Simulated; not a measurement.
How long does HSE06 take for MgGaAlO4?

The system is a periodic cell of composition MgGaAlO4. A run at the HSE06 level (56 atoms, 1×1×1 k mesh) took 2.4 min, on 7 threads of an Arm Neoverse V2. Every run below took under five minutes.

Cell: 56 atoms, space group Imma, edges of 8.236 Å, angles of 90°, 9.98 Å³ per atom. Single point with forces, populations and analysis of states, computed with an electronic-structure code. Settings: plane waves to 420 eV with PAW; a 1×1×1 k mesh; no spin polarisation. HSE06 took 2.4 min on 7 threads of an Arm Neoverse V2. Result: gap 5.75 eV, largest force 0.167 eV/Å.

Starting cell: 56 atoms, space group P1, edges of 8.233 Å, angles of 90°, 9.96 Å³ per atom. Relaxation of the atoms and part of the cell, computed with an electronic-structure code. Further output: populations. Settings: plane waves to 420 eV with PAW; a 1×1×1 shifted k mesh; no spin polarisation; symmetry off. PBEsol took 25 s on 7 threads of an Arm Neoverse V2. Result: relaxed volume 9.98 Å³/atom, gap 5.08 eV.

The HSE06 run was launched with:
    dft run in.yaml --threads 7 --pin off --max-ram 13300MiB --runs-dir r --events-out ev --progress --plain

Each time is the wall time of a single run on a host shared with other jobs, which makes it rough. The times of the program are those of a development build of December 2026. Gaps are read on the k mesh, which can miss the band edges. The 1×1×1 mesh is coarse, and a denser one would cost more. Results belong to these settings; their convergence is not shown here.
